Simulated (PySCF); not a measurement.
C2H4FO2: results and run times by method

C2H4FO2 (SMILES CC([O-])(O)F) has 9 atoms, and is taken here with a charge of −1 and with spin multiplicity 1. A run at the PBE0-D3(BJ)/ma-def2-TZVP level (199 basis functions) needed 6.4 s in PySCF, on 1 thread of an Arm Neoverse V1. Every run below took under a minute.

Neighbour distances include: C–F 1.55 Å, C–O 1.26 to 1.43 Å, C–C 1.53 Å, O–H 0.97 Å. Single points, computed with PySCF 2.14.0 (with in-house routines). Settings: ma-def2-TZVP (199 functions); density fitting. Each run used 1 thread of an Arm Neoverse V1.

Method       Energy (hartree)  HOMO–LUMO gap (eV)  Wall time
BP86-D3(BJ)  −329.12263        3.44                17 s
PBE-D3(BJ)   −328.76551        3.17                16 s
TPSS-D3(BJ)  −329.14722        3.29                24 s
BHandHLYP    −328.93780        6.77                5.6 s
LC-ωPBE      −328.91926        8.84                15 s
PBE0-D3(BJ)  −328.76155        5.05                6.4 s

On like hardware and at like settings, PBE0-D3(BJ) took about 0.40 times as long as PBE-D3(BJ). A ratio under one can come from fewer iterations or a quieter host. No ratio to PBE-D3(BJ) is drawn for TPSS-D3(BJ), since the runs differ in settings. The highest filled level lies above zero in at least one run, where the extra charge is then held only by the finite basis.

Times are wall-clock times, each measured once on a shared host, where other jobs can slow it. The results hold for the settings shown, and need not be converged.
